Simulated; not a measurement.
# What HF and r²SCAN cost for CH2ClFGaTe

CH2ClFGaTe has 7 atoms, and is taken here with a charge of +1 and with spin multiplicity 1. A run at the r²SCAN-D4/def2-SVP level (114 basis functions) needed 3.9 s, on 2 threads of an Arm Neoverse V1. Every run below took under ten seconds.

Neighbour distances include: Te–F 2.05 Å, C–Te 2.19 Å, Ga–Cl 2.70 Å, C–Cl 1.76 Å. Single points, computed with an electronic-structure code. Each run used 2 threads of an Arm Neoverse V1.

| Method | Basis | Energy (hartree) | Wall time | Notes |
| --- | --- | --- | --- | --- |
| r²SCAN-D4 | def2-SVP (114 functions) | −2791.47562 | 3.9 s | no search from other starts; core potential |
| HF | STO-3G (66 functions) | −9038.95229 | 6.3 s |  |

No cost ratio is given, since the runs differ in settings.

The r²SCAN-D4/def2-SVP run was launched with `dft run input.yaml --threads 2 --pin off --max-ram 4350MiB --events-out events.jsonl --progress --plain --runs-dir runs`.

Each time is the wall time of a single run on a host shared with other jobs, which makes it rough. The program was a development build of December 2026, and later builds may differ in speed. Unless noted, its times include a search for a lower state from other starts. Results belong to these settings; their convergence is not shown here.
